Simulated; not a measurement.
# CaAl35N35: results and run times by method

The system is a supercell of composition CaAl35N35 with a charge of +2 per cell. A run at the HSE06 level (71 atoms, 1×1×1 shifted k mesh) took 1.7 min, on 8 threads of an Arm Neoverse V1, building on an earlier run. Every run below took under five minutes.

Cell: 71 atoms, edges of 9.389, 9.389 and 10.035 Å, angles of 90°, 90° and 120°, 10.79 Å³ per atom. Single points with forces, computed with an electronic-structure code. Settings: a 1×1×1 shifted k mesh; no spin polarisation. Hardware for each run: 8 threads of an Arm Neoverse V1.
- PBE (plane waves to 420 eV with PAW (an earlier set); started from an earlier run): 4.0 s; gap 2.07 eV, largest force 0.019 eV/Å
- r²SCAN (plane waves to 500 eV with PAW (an earlier set)): 13 s; gap 2.40 eV, largest force 0.186 eV/Å
- HSE06 (plane waves to 420 eV with PAW (an earlier set); started from an earlier run; also populations and analysis of states): 1.7 min; gap 3.10 eV, largest force 0.268 eV/Å

No ratio to PBE is drawn for r²SCAN or HSE06, since the runs differ in settings. The gap is 1.03 eV wider with HSE06 than with PBE.

The HSE06 run was launched with `dft run input.yaml --threads 8 --pin off --max-ram 19783MiB --backend cpu --events-out ev --progress --plain --runs-dir out`.

Times are wall-clock times, each measured once on a host shared with other jobs, which makes it rough. The program was a development build of December 2026, and later builds may differ in speed. Gaps lie between the cell's highest filled and lowest empty level on the k mesh. The 1×1×1 mesh is coarse, and a denser one would cost more. The results hold for the settings shown, and need not be converged.
